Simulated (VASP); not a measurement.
# What PBE and r²SCAN cost for BeB26P27

The system is a supercell of composition BeB26P27 with a charge of −1 per cell. A run at the r²SCAN level (54 atoms, 3×3×3 k mesh) needed 73 min in VASP, with 1 MPI rank on an Intel Xeon Platinum 8259CL (Cascade Lake).

Cell: 54 atoms, edges of 9.627 Å, angles of 60°, 11.68 Å³ per atom. Single points with forces and stress, computed with VASP 6.6.1. Settings: a 3×3×3 k mesh; no spin polarisation. Each run used 1 MPI rank on an Intel Xeon Platinum 8259CL (Cascade Lake).
- PBE (plane waves to 520 eV with PAW (B, Be, P)): 11 min; largest force 0.029 eV/Å
- r²SCAN (plane waves to 580 eV with PAW (B, Be, P); also field gradients): 73 min; largest force 0.043 eV/Å

No ratio is drawn from the two times, since the runs differ in settings. The time of r²SCAN includes a first step with PBE, which took 16 min.

Each step of the r²SCAN run was launched with `mpirun -np 1 vasp_std > vasp.out`.

Times are wall-clock times, each measured once on a shared host, where other jobs can slow it. Results belong to these settings; their convergence is not shown here.
